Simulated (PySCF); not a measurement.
# What M06-L and r²SCAN cost for PbOCl

PbOCl has 3 atoms, and is taken here with a charge of +1 and with spin multiplicity 1. A run at the r²SCAN level (58 basis functions) needed 1.7 s in PySCF, on 2 threads of an Arm Neoverse V1, building on an earlier run. Every run below took under ten seconds.

Neighbour distances: Pb–Cl 2.34 Å, Pb–O 1.90 Å. Single points with forces, computed with PySCF 2.14.0. Settings: Pb def2-SVP with ECP60, O def2-SVP, Cl def2-SVP (58 functions); density fitting; started from an earlier run. Each run used 2 threads of an Arm Neoverse V1.

| Method | Energy (hartree) | HOMO–LUMO gap (eV) | Wall time |
| --- | --- | --- | --- |
| M06-L | −727.83572 | 2.17 | 1.8 s |
| r²SCAN | −727.73230 | 2.10 | 1.7 s |

No cost ratio is given, because of a start from an earlier run.

The r²SCAN run was launched with `OMP_NUM_THREADS=2 python run.py`.

Each time is the wall time of a single run on a host shared with other jobs, which makes it rough. The results hold for the settings shown, and need not be converged.
